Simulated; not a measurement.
# The cost of calculations on C2H3BK

C2H3BK has 7 atoms, and is taken here with a charge of +1 and with spin multiplicity 1. A run at the r²SCAN-D4/def2-SVP level (81 basis functions) needed 5.4 s, on 1 thread of an AMD EPYC (Zen 3). Every run below took under ten seconds.

Neighbour distances include: K–C 2.85 to 3.00 Å, C–C 1.36 Å, B–C 1.49 Å, C–H 1.08 Å. Single points, computed with an electronic-structure code. Hardware for each run: 1 thread of an AMD EPYC (Zen 3).
- r²SCAN-D4 (def2-SVP, 81 functions; no search from other starts): 5.4 s; energy −702.29052 hartree
- HF (STO-3G, 31 functions): 0.51 s; energy −693.86368 hartree

No ratio is drawn from the two times, since the runs differ in settings.

The r²SCAN-D4/def2-SVP run was launched with `dft run input.yaml --threads 1 --pin off --max-ram 2610MiB --events-out events.jsonl --progress --plain --runs-dir runs`.

Each time is the wall time of a single run on a host shared with other jobs, which makes it rough. The program was a development build of December 2026, and later builds may differ in speed. Unless noted, its times include a search for a lower state from other starts. Results belong to these settings; their convergence is not shown here.
